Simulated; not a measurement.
# The cost of calculations on InSi2H7S

InSi2H7S (SMILES [SiH3][SiH2][S][InH2]) has 11 atoms, and is taken here as neutral and with spin multiplicity 1. A run at the CCSD(T)/def2-TZVPP level (274 basis functions) needed 3.5 min, on 4 threads of an Arm Neoverse V2. Every run below took under five minutes.

Neighbour distances include: In–S 2.40 Å, Si–S 2.14 Å, Si–Si 2.34 Å, In–H 1.71 Å. Single points, computed with an electronic-structure code. Settings: core potential. Each one ran with 4 threads of an Arm Neoverse V2.

| Method | Basis | Energy (hartree) | Correlation energy (hartree) | HOMO–LUMO gap (eV) | Dipole (D) | Wall time | Notes |
| --- | --- | --- | --- | --- | --- | --- | --- |
| LDA | def2-TZVPP (274 functions) | −1167.51090 | – | 3.36 | – | 1.5 s |  |
| BLYP-D4 | def2-TZVPP (274 functions) | −1171.53415 | – | 3.43 | – | 2.6 s |  |
| B97M-V | def2-TZVPP (274 functions) | −1171.34402 | – | 3.86 | – | 12 s |  |
| r²SCAN-D4 | def2-TZVPP (274 functions) | −1171.57443 | – | 3.99 | 1.58 | 6.0 s | also forces |
| HSE06-D4 | def2-TZVPP (274 functions) | −1171.18126 | – | 4.54 | – | 4.4 s |  |
| PBE0-D4 | def2-TZVPP (274 functions) | −1171.20458 | – | 5.28 | – | 4.2 s |  |
| r²SCAN0-D4 | def2-TZVPP (274 functions) | −1171.53080 | – | 5.58 | – | 7.0 s |  |
| B2PLYP | def2-TZVPP (274 functions) | −1170.98827 | – | – | – | 7.0 s | 19 frozen orbitals |
| MP2 | def2-QZVPP (502 functions) | −1169.72731 | −0.94570 | – | – | 23 s | 19 frozen orbitals |
| RPA@PBE | def2-TZVPP (274 functions) | −1169.92663 | −1.24873 | – | – | 7.0 s | 19 frozen orbitals |
| CCSD(T) | def2-TZVPP (274 functions) | −1169.56168 | −0.81052 | – | – | 3.5 min | 19 frozen orbitals |

With matching settings and hardware, B2PLYP/def2-TZVPP took about 4.7 times as long as LDA/def2-TZVPP, RPA@PBE/def2-TZVPP about 4.7 times and CCSD(T)/def2-TZVPP about 140 times. No ratio to LDA/def2-TZVPP is drawn for r²SCAN-D4/def2-TZVPP or MP2/def2-QZVPP, since the runs differ in settings.

The CCSD(T)/def2-TZVPP run was launched with `dft run in.yaml --threads 4 --pin off --events-out ev --progress --plain --max-ram 10444MiB`.

Times are wall-clock times, each measured once on a host shared with other jobs, which makes it rough. The program was a development build of December 2026, and later builds may differ in speed. Unless noted, its times include a search for a lower state from other starts. Results belong to these settings; their convergence is not shown here.
